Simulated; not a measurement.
# Timings for CuInSnSe4: PBE, HSE06 and more

The system is a crystal of composition CuInSnSe4. A run at the HSE06 level (7 atoms, 4×4×4 k mesh) finished in 5.3 min, on 4 threads of an Arm Neoverse V1. Every run below took under ten minutes.

Cell: 7 atoms, space group I-4, edges of 6.995 Å, angles of 131.2°, 131.2° and 71.5°, 27.08 Å³ per atom. Single points with forces, stress and bands on a path, run with an electronic-structure code. Settings: no spin polarisation. Each run used 4 threads of an Arm Neoverse V1.
- PBE (plane waves to 420 eV with PAW; 6×6×6 mesh): 26 s; gap 0.38 eV, pressure 1.9 GPa, largest force 0.242 eV/Å
- r²SCAN (plane waves to 500 eV with PAW; 6×6×6 mesh): 33 s; gap 0.66 eV, pressure 0.0 GPa, largest force 0.005 eV/Å
- HSE06 (plane waves to 420 eV with PAW; 4×4×4 mesh; also fields on a grid): 5.3 min; gap 1.31 eV, pressure 0.0 GPa, largest force 0.280 eV/Å
- PBE0 (plane waves to 420 eV with PAW; 4×4×4 mesh): 5.6 min; gap 1.92 eV, pressure −0.1 GPa, largest force 0.302 eV/Å

No ratio to PBE is drawn for r²SCAN, HSE06 or PBE0, since the runs differ in settings.

Starting cell: 7 atoms, space group I-4, edges of 7.077 Å, angles of 131.2°, 131.2° and 71.5°, 28.04 Å³ per atom. Relaxation of cell and atoms, computed with an electronic-structure code. Settings: plane waves to 500 eV with PAW; a 6×6×6 k mesh; no spin polarisation. r²SCAN took 1.9 min on 4 threads of an Arm Neoverse V1. Result: relaxed volume 27.08 Å³/atom, gap 0.66 eV.

The HSE06 run was launched with `dft run input.yaml --threads 4 --pin off --max-ram 5529MiB --backend cpu --events-out ev --progress --plain --runs-dir out`.

Times are wall-clock times, each measured once on a shared host, where other jobs can slow it. The program was a development build of December 2026, and later builds may differ in speed. Gaps are read on the k mesh, which can miss the band edges. Results belong to these settings; their convergence is not shown here.
